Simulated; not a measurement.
# What PBE and CCSDT(Q) cost for GeSiN

GeSiN has 3 atoms, and is taken here as neutral and with spin multiplicity 4, which need not be its ground state. A run at the CCSDT(Q)/cc-pVTZ level (107 basis functions) finished in 41 s, on one NVIDIA H100 GPU and 2 threads of an AMD EPYC 7R13 (Zen 3).

Neighbour distances: Ge–Si 2.35 Å, Si–N 1.60 Å. Single points, computed with an electronic-structure code. Settings: cc-pVTZ (107 functions); unrestricted.

| Method | Energy (hartree) | Correlation energy (hartree) | Wall time | Hardware | Notes |
| --- | --- | --- | --- | --- | --- |
| LDA | −2416.39588 | – | 11 s | 1 × NVIDIA H100 + 2 threads, AMD EPYC 7R13 (Zen 3) |  |
| PBE | −2420.63223 | – | 7.5 s | 1 × NVIDIA H100 + 2 threads, AMD EPYC 7R13 (Zen 3) |  |
| r²SCAN | −2421.08752 | – | 8.5 s | 1 × NVIDIA H100 + 2 threads, AMD EPYC 7R13 (Zen 3) |  |
| HF | −2418.68779 | – | 13 s | 1 thread, AMD EPYC 7R13 (Zen 3) |  |
| B3LYP | −2421.21291 | – | 6.0 s | 1 × NVIDIA H100 + 2 threads, AMD EPYC 7R13 (Zen 3) |  |
| PBE0 | −2420.70127 | – | 5.5 s | 1 × NVIDIA H100 + 2 threads, AMD EPYC 7R13 (Zen 3) |  |
| ωB97M-V | −2420.99988 | – | 11 s | 1 × NVIDIA H100 + 2 threads, AMD EPYC 7R13 (Zen 3) |  |
| B2PLYP | −2420.57606 | – | 10 s | 1 × NVIDIA H100 + 2 threads, AMD EPYC 7R13 (Zen 3) | 20 frozen orbitals |
| RPA@PBE | −2419.23119 | −0.61426 | 12 s | 1 × NVIDIA H100 + 2 threads, AMD EPYC 7R13 (Zen 3) | 20 frozen orbitals |
| CCSD(T) | −2419.05909 | −0.37131 | 15 s | 1 × NVIDIA H100 + 2 threads, AMD EPYC 7R13 (Zen 3) | 20 frozen orbitals |
| CCSDT(Q) | −2419.06404 | −0.37625 | 41 s | 1 × NVIDIA H100 + 2 threads, AMD EPYC 7R13 (Zen 3) | 20 frozen orbitals |

No ratio to PBE is drawn for the higher levels, because of searches for a lower state. ⟨S²⟩ of the unrestricted determinant reaches 3.97, against 3.75 for a pure spin state. CCSDT(Q) lies 4.95 millihartree below CCSD(T). The T1 diagnostic reaches 0.052, so coupled cluster is less dependable here than usual.

Another geometry was used too. Neighbour distances: Ge–Si 2.33 Å, Si–N 1.70 Å. The geometry need not be a minimum. Single points, run with an electronic-structure code. Settings: cc-pVDZ (59 functions). Hardware for each run: 1 thread of an Arm Neoverse V1.

| Method | Energy (hartree) | Correlation energy (hartree) | Wall time | Notes |
| --- | --- | --- | --- | --- |
| PBE | −2420.53960 | – | 29 s | unrestricted |
| MP2 | −2418.82838 | −0.23634 | 25 s | 20 frozen orbitals; unrestricted; also forces |
| SC-NEVPT2(7,5) | −2436.51884 | – | 21 s | frozen core; restricted open-shell; no search from other starts; scalar-relativistic |

No ratio to PBE is drawn for MP2 or SC-NEVPT2(7,5), since the runs differ in settings. ⟨S²⟩ of the unrestricted determinant reaches 4.15, against 3.75 for a pure spin state.

The CCSDT(Q)/cc-pVTZ run was launched with `dft run in.yaml --threads 2 --pin off --events-out ev --progress --plain --max-ram 24576MiB --backend cuda --devices 0, --max-vram 18GiB`.

Times are wall-clock times, each measured once on a host shared with other jobs, which makes it rough. Other jobs may have used the GPU too. The program was a development build of December 2026, and later builds may differ in speed. Unless noted, its times include a search for a lower state from other starts. The results hold for the settings shown, and need not be converged.
